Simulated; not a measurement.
CH2NSn: results and run times by method

CH2NSn (SMILES [CH]1=[Sn]=[NH+]1) has 5 atoms, and is taken here with a charge of +1 and with spin multiplicity 1. A run at the CCSD(T)/def2-TZVPP level (140 basis functions) finished in 37 s, on 1 thread of an Arm Neoverse V1. Every run below took under a minute.

Neighbour distances include: Sn–N 2.23 Å, Sn–C 2.25 Å, C–N 1.30 Å, N–H 1.03 Å. Single points, computed with an electronic-structure code. Each one ran with 1 thread of an Arm Neoverse V1.

Method     Basis                    Energy (hartree)  Wall time  Notes
r²SCAN-D4  def2-SVP (64 functions)  −308.01696        1.7 s      no search from other starts; core potential
HF         STO-3G (39 functions)    −6055.39269       0.44 s

No ratio is drawn from the two times, since the runs differ in settings.

Another geometry was used too. Neighbour distances include: Sn–N 2.20 Å, Sn–C 2.21 Å, C–N 1.28 Å, N–H 1.03 Å. Single point, computed with an electronic-structure code. Settings: def2-TZVPP (140 functions); core potential. CCSD(T) (6 frozen orbitals) took 37 s on 1 thread of an Arm Neoverse V1. Result: energy −307.27757 hartree, correlation energy −0.66964 hartree.

The CCSD(T)/def2-TZVPP run was launched with:
    dft run input.yaml --threads 1 --pin off --max-ram 2610MiB --events-out events.jsonl --progress --plain --runs-dir runs

Each time is the wall time of a single run on a host shared with other jobs, which makes it rough. The times of the program are those of a development build of December 2026. Unless noted, its times include a search for a lower state from other starts. The results hold for the settings shown, and need not be converged.
